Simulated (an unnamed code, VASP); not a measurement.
# How long does r²SCAN take for BiSb?

The system is a periodic cell of composition BiSb. A relaxation of cell and atoms at the r²SCAN+rVV10 level (6 atoms, 6×6×2 k mesh) took 44 min in VASP, with 1 MPI rank on an Intel Xeon.

Starting cell: 6 atoms, edges of 4.428, 4.428 and 11.034 Å, angles of 90°, 90° and 120°, 31.22 Å³ per atom. Relaxation of cell and atoms, run with VASP 6.6.1. Settings: plane waves to 550 eV with PAW (Bi_d, Sb); a 6×6×2 k mesh; no spin polarisation. r²SCAN+rVV10 took 44 min with 1 MPI rank on an Intel Xeon. Result: relaxed volume 31.72 Å³/atom, no gap.

The time of r²SCAN+rVV10 includes a first relaxation with PBE, which took 6.7 min.

Starting cell: 16 atoms, space group R-3m, edges of 8.908, 8.908 and 9.289 Å, angles of 61.3°, 61.3° and 60°, 33.22 Å³ per atom. Relaxation of cell and atoms, computed with the unnamed code. Settings: plane waves to 420 eV with PAW; a 3×3×6 k mesh; no spin polarisation; PBE-D3(BJ). Result: relaxed volume 32.46 Å³/atom, no gap.

Each step of the r²SCAN+rVV10 run was launched with `mpirun -np 1 vasp_std > vasp.out`.

Times are wall-clock times, each measured once on a host shared with other jobs, which makes it rough. The unnamed code was a development build of December 2026. The results hold for the settings shown, and need not be converged.
